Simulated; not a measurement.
# Timings for C5H5ClN2O: HF and r²SCAN

C5H5ClN2O (SMILES Clc1nnc(C2CC2)o1) has 14 atoms, and is taken here as neutral and with spin multiplicity 1. A run at the r²SCAN-D4/def2-SVP level (155 basis functions) needed 3.3 s, on 4 threads of an Arm Neoverse V1. Every run below took under ten seconds.

Neighbour distances include: C–Cl 1.68 Å, C–O 1.35 to 1.36 Å, N–N 1.35 Å, C–N 1.29 to 1.30 Å. Single points, run with an electronic-structure code. Hardware for each run: 4 threads of an Arm Neoverse V1.

| Method | Basis | Energy (hartree) | Wall time | Notes |
| --- | --- | --- | --- | --- |
| r²SCAN-D4 | def2-SVP (155 functions) | −837.74318 | 3.3 s | no search from other starts |
| HF | STO-3G (54 functions) | −825.77591 | 0.35 s |  |

No ratio is drawn from the two times, since the runs differ in settings.

The r²SCAN-D4/def2-SVP run was launched with `dft run input.yaml --threads 4 --pin off --max-ram 7830MiB --events-out events.jsonl --progress --plain --runs-dir runs`.

Times are wall-clock times, each measured once on a shared host, where other jobs can slow it. The times of the program are those of a development build of December 2026. Unless noted, its times include a search for a lower state from other starts. Results belong to these settings; their convergence is not shown here.
